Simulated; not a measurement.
# The cost of calculations on Ru7

Ru7 has 7 atoms, and is taken here with a charge of +1 and with spin multiplicity 8, which need not be its ground state. A run at the B3LYP-D4/def2-TZVP level (280 basis functions) needed 2.2 min, on 4 threads of an Arm Neoverse V1, building on an earlier run. Every run below took under five minutes.

Neighbour distances: Ru–Ru 2.26 to 3.32 Å. Single points, computed with an electronic-structure code. Settings: def2-TZVP (280 functions); unrestricted; no search from other starts; core potential; started from an earlier run. Each run used 4 threads of an Arm Neoverse V1.

| Method | Energy (hartree) | Wall time | Notes |
| --- | --- | --- | --- |
| PBE-D4 | −664.46089 | 69 s | also forces |
| r²SCAN-D4 | −664.45398 | 3.2 min |  |
| B3LYP-D4 | −664.29398 | 2.2 min |  |
| LC-ωPBE | −663.91477 | 2.7 min |  |
| PBE0-D4 | −663.96163 | 3.4 min |  |

No ratio to PBE-D4 is drawn for the higher levels, since the runs differ in settings. ⟨S²⟩ of the unrestricted determinant reaches 19.44, against 15.75 for a pure spin state.

The B3LYP-D4 run was launched with `dft run in.yaml --threads 4 --pin off --events-out ev --progress --plain --max-ram 4787MiB`.

Times are wall-clock times, each measured once on a shared host, where other jobs can slow it. The program was a development build of December 2026, and later builds may differ in speed. Results belong to these settings; their convergence is not shown here.
